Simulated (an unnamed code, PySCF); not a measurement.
# C5H6Se at 3 levels of theory: results, times and hardware

C5H6Se (SMILES C#CC[Se]C=C) has 12 atoms, and is taken here as neutral and with spin multiplicity 1.

Neighbour distances: C–Se 1.90 to 2.00 Å, C–C 1.20 to 1.43 Å, C–H 1.05 to 1.09 Å. Single points, computed with the unnamed code. Hardware for each run: 4 threads of an Arm Neoverse V1.
- r²SCAN-D4 (def2-SVP, 132 functions; no search from other starts): 1.7 s; energy −2595.02247 hartree
- HF (STO-3G, 49 functions): 0.22 s; energy −2563.93596 hartree

No cost ratio is given, since the runs differ in settings.

Another geometry was used too. Neighbour distances: C–Se 1.89 to 1.99 Å, C–C 1.20 to 1.44 Å, C–H 1.05 to 1.09 Å. TDDFT calculation with polarisability and fields on a grid, computed with PySCF 2.14.0 (with in-house routines). Settings: def2-SVPD (189 functions); density fitting; PBE0 (6 singlets and 2 triplets). Result: lowest singlet excitation 4.36 eV, HOMO–LUMO gap 5.74 eV.

The r²SCAN-D4/def2-SVP run was launched with `dft run input.yaml --threads 4 --pin off --max-ram 7830MiB --events-out events.jsonl --progress --plain --runs-dir runs`.

Each time is the wall time of a single run on a host shared with other jobs, which makes it rough. The times of the unnamed code are those of a development build of December 2026. Unless noted, its times include a search for a lower state from other starts. The results hold for the settings shown, and need not be converged.
